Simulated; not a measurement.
# Timings for CH6GaO: PBE, PBE0 and more

CH6GaO has 9 atoms, and is taken here with a charge of −1 and with spin multiplicity 3, which need not be its ground state. A run at the PBE0-D4/def2-TZVPD level (185 basis functions) took 11 s, on 4 threads of an Arm Neoverse V2. Every run below took under a minute.

Neighbour distances: Ga–O 1.89 Å, C–O 1.37 Å, Ga–H 1.61 to 1.62 Å, C–H 1.11 Å. Single points, run with an electronic-structure code. Settings: def2-TZVPD (185 functions); unrestricted; no search from other starts. Each run used 4 threads of an Arm Neoverse V2.
- PBE-D4 (started from an earlier run): 11 s; energy −2041.28456 hartree
- r²SCAN-D4 (started from an earlier run): 18 s; energy −2041.63504 hartree
- PBE0-D4: 11 s; energy −2041.31807 hartree

No ratio to PBE-D4 is drawn for r²SCAN-D4 or PBE0-D4, because of different settings or a start from an earlier run. The highest filled level lies above zero in at least one run, where the extra charge is then held only by the finite basis.

The PBE0-D4 run was launched with `dft run in.yaml --threads 4 --pin off --events-out ev --progress --plain --max-ram 3916MiB`.

Times are wall-clock times, each measured once on a host shared with other jobs, which makes it rough. The times of the program are those of a development build of December 2026. Results belong to these settings; their convergence is not shown here.
